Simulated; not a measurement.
The cost of calculations on CH4OSi2

CH4OSi2 has 8 atoms, and is taken here as neutral and with spin multiplicity 1. A run at the CCSD(T)/def2-TZVPP level (202 basis functions) took 49 s, on 2 threads of an Arm Neoverse V2.

Neighbour distances: Si–O 2.03 Å, Si–C 1.88 to 1.90 Å, C–O 1.25 Å, Si–H 1.48 to 1.53 Å. Single points, computed with an electronic-structure code. Settings: def2-TZVPP (202 functions). Hardware for each run: 2 threads of an Arm Neoverse V2.

Method     Energy (hartree)  Correlation energy (hartree)  HOMO–LUMO gap (eV)  Wall time  Notes
PBE-D4     −694.27377        –                             –                   1.9 s
r²SCAN-D4  −694.57841        –                             –                   3.8 s
B3LYP-D4   −694.75050        –                             –                   2.6 s
PBE0-D4    −694.32203        –                             4.23                2.6 s
ωB97M-V    −694.61264        –                             –                   9.0 s
CCSD(T)    −693.58229        −0.68549                      –                   49 s       12 frozen orbitals

With matching settings and hardware, r²SCAN-D4 took about 2.0 times as long as PBE-D4, ωB97M-V about 4.7 times and CCSD(T) about 26 times.

The CCSD(T) run was launched with:
    dft run in.yaml --threads 2 --pin off --events-out ev --progress --plain --max-ram 4352MiB

Each time is the wall time of a single run on a shared host, where other jobs can slow it. The program was a development build of December 2026, and later builds may differ in speed. Unless noted, its times include a search for a lower state from other starts. Results belong to these settings; their convergence is not shown here.
